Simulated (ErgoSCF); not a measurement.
# What PBE and PBE0 cost for C6H12N2

C6H12N2 (SMILES C1CN2CCN1CC2) has 20 atoms, and is taken here as neutral and with spin multiplicity 1. A run at the PBE0/DunningDZ level (104 basis functions) needed 1.9 min in ErgoSCF, on 1 thread of an Arm Neoverse V1. Every run below took under five minutes.

Neighbour distances: C–N 1.46 Å, C–C 1.55 Å, C–H 1.09 Å. Single points, computed with ErgoSCF 3.8. Each run used 1 thread of an Arm Neoverse V1.

| Method | Basis | Energy (hartree) | Wall time |
| --- | --- | --- | --- |
| PBE | MIDI (96 functions) | −342.83998 | 79 s |
| HF | STO-2G (52 functions) | −329.06411 | 4.8 s |
| PBE0 | DunningDZ (104 functions) | −344.85696 | 1.9 min |

No ratio to PBE/MIDI is drawn for PBE0/DunningDZ, since the runs differ in settings.

The PBE0/DunningDZ run was launched with `ergo input.ego`.

Times are wall-clock times, each measured once on a host shared with other jobs, which makes it rough. Results belong to these settings; their convergence is not shown here.
